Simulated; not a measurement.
# The cost of calculations on SnSi2H4

SnSi2H4 (SMILES [SiH][SnH]=[SiH2]) has 7 atoms, and is taken here as neutral and with spin multiplicity 1. A run at the r²SCAN-D4/def2-SVP level (82 basis functions) needed 4.8 s, on 1 thread of an Arm Neoverse N1. Every run below took under ten seconds.

Neighbour distances: Sn–Si 2.49 to 2.59 Å, Sn–H 1.82 Å, Si–H 1.46 to 1.50 Å. Single points, computed with an electronic-structure code. Hardware for each run: 1 thread of an Arm Neoverse N1.

| Method | Basis | Energy (hartree) | HOMO–LUMO gap (eV) | Wall time | Notes |
| --- | --- | --- | --- | --- | --- |
| r²SCAN-D4 | def2-SVP (82 functions) | −795.40021 | 1.23 | 4.8 s | no search from other starts; core potential |
| HF | STO-3G (49 functions) | −6536.65705 | – | 1.2 s |  |

No ratio is drawn from the two times, since the runs differ in settings.

The r²SCAN-D4/def2-SVP run was launched with `dft run input.yaml --threads 1 --pin off --max-ram 2610MiB --events-out events.jsonl --progress --plain --runs-dir runs`.

Times are wall-clock times, each measured once on a shared host, where other jobs can slow it. The program was a development build of December 2026, and later builds may differ in speed. Unless noted, its times include a search for a lower state from other starts. Results belong to these settings; their convergence is not shown here.
